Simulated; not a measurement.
# GaGeNH4O: results and run times by method

GaGeNH4O has 8 atoms, and is taken here as neutral and with spin multiplicity 1. A run at the r²SCAN-D4/def2-SVP level (112 basis functions) took 1.9 s, on 2 threads of an Intel Xeon Platinum 8259CL (Cascade Lake).

Neighbour distances include: Ga–Ge 2.85 Å, Ga–O 1.69 Å, Ge–N 1.63 Å, Ga–H 1.54 to 1.55 Å. Single points, run with an electronic-structure code. Each one ran with 2 threads of an Intel Xeon Platinum 8259CL (Cascade Lake).
- r²SCAN-D4 (def2-SVP, 112 functions; no search from other starts): 1.9 s; energy −4133.51871 hartree, HOMO–LUMO gap 3.66 eV
- HF (STO-3G, 50 functions): 0.52 s; energy −4082.47911 hartree

No ratio is drawn from the two times, since the runs differ in settings.

The r²SCAN-D4/def2-SVP run was launched with `dft run input.yaml --threads 2 --pin off --max-ram 4350MiB --events-out events.jsonl --progress --plain --runs-dir runs`.

Each time is the wall time of a single run on a host shared with other jobs, which makes it rough. The program was a development build of December 2026, and later builds may differ in speed. Unless noted, its times include a search for a lower state from other starts. Results belong to these settings; their convergence is not shown here.
